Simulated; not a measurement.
# Timings for Li6S2: PBE, PBE0 and more

Li6S2 has 8 atoms, and is taken here with a charge of +1 and with spin multiplicity 2. A run at the PBE0-D4/def2-TZVP level (158 basis functions) finished in 4.3 s, on 4 threads of an AMD EPYC 7R43 (Zen 3), building on an earlier run. Every run below took under ten seconds.

Neighbour distances: Li–S 2.19 to 2.38 Å, Li–Li 2.61 to 3.07 Å. Single points, computed with an electronic-structure code. Settings: def2-TZVP (158 functions); unrestricted; no search from other starts; started from an earlier run. Each one ran with 4 threads of an AMD EPYC 7R43 (Zen 3).

| Method | Energy (hartree) | Wall time |
| --- | --- | --- |
| PBE-D4 | −841.15353 | 2.9 s |
| r²SCAN-D4 | −841.55511 | 6.0 s |
| PBE0-D4 | −841.24546 | 4.3 s |

No ratio to PBE-D4 is drawn for r²SCAN-D4 or PBE0-D4, because of a start from an earlier run.

The PBE0-D4 run was launched with `dft run in.yaml --threads 4 --pin off --events-out ev --progress --plain --max-ram 3916MiB`.

Times are wall-clock times, each measured once on a host shared with other jobs, which makes it rough. The program was a development build of December 2026, and later builds may differ in speed. The results hold for the settings shown, and need not be converged.
